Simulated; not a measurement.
# How long does CCSD(T) take for CH3BZn?

CH3BZn has 6 atoms, and is taken here with a charge of +1 and with spin multiplicity 2. A run at the CCSD(T)/def2-TZVPP level (168 basis functions) took 2.4 min, on 2 threads of an Arm Neoverse V1. Every run below took under five minutes.

Neighbour distances: Zn–B 2.28 Å, B–C 1.40 Å, C–H 1.08 to 1.09 Å, B–H 1.18 Å. Single points, run with an electronic-structure code. Settings: unrestricted. Hardware for each run: 2 threads of an Arm Neoverse V1.

| Method | Basis | Energy (hartree) | Correlation energy (hartree) | Wall time | Notes |
| --- | --- | --- | --- | --- | --- |
| PBE-D4 | def2-TZVPP (168 functions) | −1843.44013 | – | 5.5 s |  |
| r²SCAN-D4 | def2-TZVPP (168 functions) | −1843.74354 | – | 14 s |  |
| B3LYP-D4 | def2-TZVPP (168 functions) | −1843.87245 | – | 7.5 s |  |
| PBE0-D4 | def2-TZVPP (168 functions) | −1843.46946 | – | 8.0 s |  |
| ωB97M-V | def2-TZVPP (168 functions) | −1843.66575 | – | 22 s |  |
| B2PLYP | def2-TZVPP (168 functions) | −1843.45824 | – | 24 s | 11 frozen orbitals |
| MP2 | def2-QZVPP (304 functions) | −1842.58994 | −0.75190 | 90 s | 11 frozen orbitals |
| CCSD(T) | def2-TZVPP (168 functions) | −1842.51264 | −0.71821 | 2.4 min | 11 frozen orbitals |

No ratio to PBE-D4/def2-TZVPP is drawn for the higher levels, because of different settings or searches for a lower state. ⟨S²⟩ of the unrestricted determinant reaches 1.03, against 0.75 for a pure spin state.

The CCSD(T)/def2-TZVPP run was launched with `dft run in.yaml --threads 2 --pin off --events-out ev --progress --plain --max-ram 4352MiB`.

Each time is the wall time of a single run on a shared host, where other jobs can slow it. The times of the program are those of a development build of December 2026. Unless noted, its times include a search for a lower state from other starts. Results belong to these settings; their convergence is not shown here.
